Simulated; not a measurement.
# What HF and r²SCAN cost for GaAlH3OCl

GaAlH3OCl has 7 atoms, and is taken here with a charge of +1 and with spin multiplicity 2. A run at the r²SCAN-D4/def2-SVP level (97 basis functions) needed 2.9 s, on 2 threads of an Arm Neoverse V2.

Neighbour distances include: Ga–O 2.27 Å, Al–Cl 2.02 Å, Al–O 1.75 Å, Al–H 1.51 Å. No bond of normal length joins GaAlH2OCl and H, which come within 2.20 Å. Single points, run with an electronic-structure code. Settings: unrestricted. Each run used 2 threads of an Arm Neoverse V2.

| Method | Basis | Energy (hartree) | Wall time | Notes |
| --- | --- | --- | --- | --- |
| r²SCAN-D4 | def2-SVP (97 functions) | −2703.68739 | 2.9 s | no search from other starts |
| HF | STO-3G (44 functions) | −2670.04625 | 3.9 s |  |

No cost ratio is given, since the runs differ in settings. ⟨S²⟩ of the unrestricted determinant reaches 1.15, against 0.75 for a pure spin state.

The r²SCAN-D4/def2-SVP run was launched with `dft run input.yaml --threads 2 --pin off --max-ram 4350MiB --events-out events.jsonl --progress --plain --runs-dir runs`.

Times are wall-clock times, each measured once on a host shared with other jobs, which makes it rough. The times of the program are those of a development build of December 2026. Unless noted, its times include a search for a lower state from other starts. The results hold for the settings shown, and need not be converged.
